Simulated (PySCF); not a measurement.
# How long does BHandHLYP take for C3H5Cl?

C3H5Cl has 9 atoms, and is taken here with a charge of −1 and with spin multiplicity 2. A run at the BHandHLYP/ma-def2-TZVP level (176 basis functions) took 15 s in PySCF, on 1 thread of an Arm Neoverse V1. Every run below took under a minute.

Neighbour distances: C–Cl 1.80 Å, C–C 1.33 to 1.49 Å, C–H 1.09 to 1.10 Å. Single points, computed with PySCF 2.14.0 (with in-house routines). Settings: unrestricted; density fitting. Each run used 1 thread of an Arm Neoverse V1.
- HF (ma-def2-SVP, 101 functions): 1.3 s; energy −575.69976 hartree
- BHandHLYP (ma-def2-TZVP, 176 functions): 15 s; energy −577.44778 hartree
- ωB97X-D3(BJ) (ma-def2-TZVP, 176 functions): 17 s; energy −577.59112 hartree

No ratio to HF/ma-def2-SVP is drawn for BHandHLYP/ma-def2-TZVP or ωB97X-D3(BJ)/ma-def2-TZVP, since the runs differ in settings. The highest filled level lies above zero in at least one run, where the extra charge is then held only by the finite basis.

Each time is the wall time of a single run on a shared host, where other jobs can slow it. The results hold for the settings shown, and need not be converged.
